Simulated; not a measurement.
# MoHSO2F: results and run times by method

MoHSO2F has 6 atoms, and is taken here as neutral and with spin multiplicity 3, which need not be its ground state. A run at the CCSD(T)/def2-SVP level (96 basis functions) finished in 62 s, on 2 threads of an Arm Neoverse V2. Every run below took under five minutes.

Neighbour distances include: Mo–S 2.08 Å, Mo–F 1.86 Å, Mo–O 2.04 to 2.10 Å, O–O 1.30 Å. Single points, run with an electronic-structure code. Settings: unrestricted; core potential. Hardware for each run: 2 threads of an Arm Neoverse V2.

| Method | Basis | Energy (hartree) | Correlation energy (hartree) | Wall time | Notes |
| --- | --- | --- | --- | --- | --- |
| MP2 | def2-TZVPP (205 functions) | −716.26945 | −1.38789 | 62 s | 8 frozen orbitals |
| CCSD(T) | def2-SVP (96 functions) | −715.47357 | −1.08390 | 62 s | 8 frozen orbitals |

No cost ratio is given, since the runs differ in settings. ⟨S²⟩ of the unrestricted determinant reaches 2.53, against 2.00 for a pure spin state. The T1 diagnostic reaches 0.050, so coupled cluster is less dependable here than usual.

The CCSD(T)/def2-SVP run was launched with `dft run input.yaml --threads 2 --pin off --max-ram 5220MiB --events-out events.jsonl --progress --plain --runs-dir runs`.

Each time is the wall time of a single run on a host shared with other jobs, which makes it rough. The times of the program are those of a development build of December 2026. Unless noted, its times include a search for a lower state from other starts. Results belong to these settings; their convergence is not shown here.
